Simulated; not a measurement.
# CH4F2OTi: results and run times by method

CH4F2OTi (SMILES [CH3][Ti]([OH])([F])[F]) has 9 atoms, and is taken here as neutral and with spin multiplicity 1. A run at the CCSD(T)/def2-TZVPP level (244 basis functions) took 66 s, on 4 threads of an Intel Xeon 6975P-C (Granite Rapids). Every run below took under five minutes.

Neighbour distances include: Ti–F 1.76 Å, Ti–O 1.77 Å, Ti–C 2.05 Å, O–H 0.96 Å. Single points, computed with an electronic-structure code. Hardware for each run: 4 threads of an Intel Xeon 6975P-C (Granite Rapids).

| Method | Basis | Energy (hartree) | Correlation energy (hartree) | HOMO–LUMO gap (eV) | Dipole (D) | Wall time | Notes |
| --- | --- | --- | --- | --- | --- | --- | --- |
| LDA | def2-TZVPP (244 functions) | −1161.04040 | – | 3.70 | – | 0.80 s |  |
| BLYP-D4 | def2-TZVPP (244 functions) | −1165.25837 | – | 3.80 | – | 1.4 s |  |
| B97M-V | def2-TZVPP (244 functions) | −1164.94147 | – | 4.43 | – | 4.0 s |  |
| r²SCAN-D4 | def2-TZVPP (244 functions) | −1165.08807 | – | 4.28 | 2.22 | 2.4 s | also forces |
| HSE06-D4 | def2-TZVPP (244 functions) | −1164.69983 | – | 5.64 | – | 2.5 s |  |
| LC-ωPBE | def2-TZVPP (244 functions) | −1164.88281 | – | 11.66 | – | 1.8 s |  |
| PBE0-D4 | def2-TZVPP (244 functions) | −1164.72227 | – | 6.44 | – | 1.8 s |  |
| B2PLYP | def2-TZVPP (244 functions) | −1164.89254 | – | – | – | 3.7 s | 9 frozen orbitals |
| MP2 | def2-QZVPP (441 functions) | −1164.17760 | −1.47046 | – | – | 11 s | 9 frozen orbitals |
| RPA@PBE | def2-TZVPP (244 functions) | −1164.64988 | −2.09253 | – | – | 6.5 s | 9 frozen orbitals |
| CCSD(T) | def2-TZVPP (244 functions) | −1164.10288 | −1.42556 | – | – | 66 s | 9 frozen orbitals |

At the same numerical settings on the same kind of machine, B2PLYP/def2-TZVPP took about 2.7 times as long as BLYP-D4/def2-TZVPP, RPA@PBE/def2-TZVPP about 4.8 times and CCSD(T)/def2-TZVPP about 49 times. No ratio to BLYP-D4/def2-TZVPP is drawn for r²SCAN-D4/def2-TZVPP or MP2/def2-QZVPP, since the runs differ in settings.

The CCSD(T)/def2-TZVPP run was launched with `dft run in.yaml --threads 4 --pin off --events-out ev --progress --plain --max-ram 10444MiB`.

Times are wall-clock times, each measured once on a shared host, where other jobs can slow it. The program was a development build of December 2026, and later builds may differ in speed. Unless noted, its times include a search for a lower state from other starts. Results belong to these settings; their convergence is not shown here.
